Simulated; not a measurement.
How long does CCSD(T) take for C10H7Cl?

C10H7Cl (SMILES Clc1ccc2ccccc2c1) has 18 atoms, and is taken here as neutral and with spin multiplicity 1. A run at the CCSD(T)/def2-TZVPP level (450 basis functions) needed 26 s, on one NVIDIA H100 GPU and 4 threads of an AMD EPYC 7R13 (Zen 3). Every run below took under a minute.

Neighbour distances: C–Cl 1.73 Å, C–C 1.37 to 1.42 Å, C–H 1.08 Å. Single points, run with an electronic-structure code. Hardware for each run: one NVIDIA H100 GPU and 4 threads of an AMD EPYC 7R13 (Zen 3).

Method     Basis                       Energy (hartree)  Correlation energy (hartree)  HOMO–LUMO gap (eV)  Dipole (D)  Wall time  Notes
LDA        def2-TZVPP (450 functions)  −840.62916        –                             3.35                –           6.5 s
revPBE-D4  def2-TZVPP (450 functions)  −845.52632        –                             3.40                –           5.5 s
B97M-V     def2-TZVPP (450 functions)  −845.55782        –                             3.69                –           7.0 s
r²SCAN-D4  def2-TZVPP (450 functions)  −845.39896        –                             3.63                1.79        8.0 s      also forces
BHLYP-D4   def2-TZVPP (450 functions)  −845.43274        –                             6.74                –           5.0 s
HSE06-D4   def2-TZVPP (450 functions)  −845.02090        –                             4.32                –           5.5 s
PBE0-D4    def2-TZVPP (450 functions)  −845.05129        –                             5.07                –           4.7 s
PBE-QIDH   def2-TZVPP (450 functions)  −844.88117        –                             –                   –           6.5 s      15 frozen orbitals
MP2        def2-QZVPP (850 functions)  −844.30889        −1.86554                      –                   –           19 s       15 frozen orbitals
RPA@PBE    def2-TZVPP (450 functions)  −845.06113        −2.74203                      –                   –           8.5 s      15 frozen orbitals
CCSD(T)    def2-TZVPP (450 functions)  −844.29509        −1.87969                      –                   –           26 s       15 frozen orbitals

No ratio to LDA/def2-TZVPP is drawn for the higher levels, because of different settings or a GPU on a shared host.

The CCSD(T)/def2-TZVPP run was launched with:
    dft run in.yaml --threads 4 --pin off --events-out ev --progress --plain --max-ram 66560MiB --backend cuda --devices 0, --max-vram 37GiB

Each time is the wall time of a single run on a shared host, where other jobs can slow it. Other jobs may have used the GPU too. The program was a development build of December 2026, and later builds may differ in speed. Unless noted, its times include a search for a lower state from other starts. The results hold for the settings shown, and need not be converged.
